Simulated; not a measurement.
# NiZn3: results and run times by method

The system is a crystal of composition NiZn3. A relaxation of cell and atoms at the r²SCAN level (4 atoms, 18×18×18 k mesh) took 2.1 min, on 4 threads of an Arm Neoverse V1. Every run below took under five minutes.

Starting cell: 4 atoms, space group I4/mmm, edges of 4.642 Å, angles of 134.2°, 134.2° and 66.8°, 12.65 Å³ per atom. Relaxations of cell and atoms, run with an electronic-structure code. Settings: no spin polarisation.
- PBE (plane waves to 420 eV with PAW; 16×16×16 mesh; also fields on a grid): 3.4 min on 1 thread of an Arm Neoverse V2; relaxed volume 13.15 Å³/atom, no gap
- PBEsol (plane waves to 420 eV with PAW; 16×16×16 mesh; also fields on a grid): 61 s on 4 threads of an Arm Neoverse V1; relaxed volume 12.43 Å³/atom, no gap
- r²SCAN (plane waves to 500 eV with PAW; 18×18×18 mesh): 2.1 min on 4 threads of an Arm Neoverse V1; relaxed volume 12.57 Å³/atom, no gap

No ratio to PBE is drawn for r²SCAN, since the runs differ in hardware and settings.

The r²SCAN run was launched with `dft run input.yaml --threads 4 --pin off --max-ram 8192MiB --backend cpu --events-out ev --progress --plain --runs-dir out`.

Each time is the wall time of a single run on a host shared with other jobs, which makes it rough. The program was a development build of December 2026, and later builds may differ in speed. Results belong to these settings; their convergence is not shown here.
